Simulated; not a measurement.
# How long does r²SCAN take for HfNb2VC4?

The system is a crystal of composition HfNb2VC4. A run at the r²SCAN level (8 atoms, 12×12×12 k mesh) needed 4.0 min, on 2 threads of an Arm Neoverse N1. Every run below took under five minutes.

Cell: 8 atoms, space group R3m, edges of 3.159, 3.159 and 10.432 Å, angles of 81.3°, 81.3° and 60°, 11.09 Å³ per atom. Single points with forces, stress, Bader charges and fields on a grid, computed with an electronic-structure code. Settings: plane waves to 500 eV with PAW; a 12×12×12 k mesh; no spin polarisation. Each run used 2 threads of an Arm Neoverse N1.

| Method | Gap (eV) | Pressure (GPa) | Largest force (eV/Å) | Wall time |
| --- | --- | --- | --- | --- |
| PBE | none | −2.1 | 0.221 | 2.7 min |
| r²SCAN | none | −3.5 | 0.267 | 4.0 min |

No cost ratio is given, since the runs differ in settings.

The r²SCAN run was launched with `dft run input.yaml --threads 2 --pin off --max-ram 4096MiB --backend cpu --events-out ev --progress --plain --runs-dir out`.

Each time is the wall time of a single run on a host shared with other jobs, which makes it rough. The program was a development build of December 2026, and later builds may differ in speed. The results hold for the settings shown, and need not be converged.
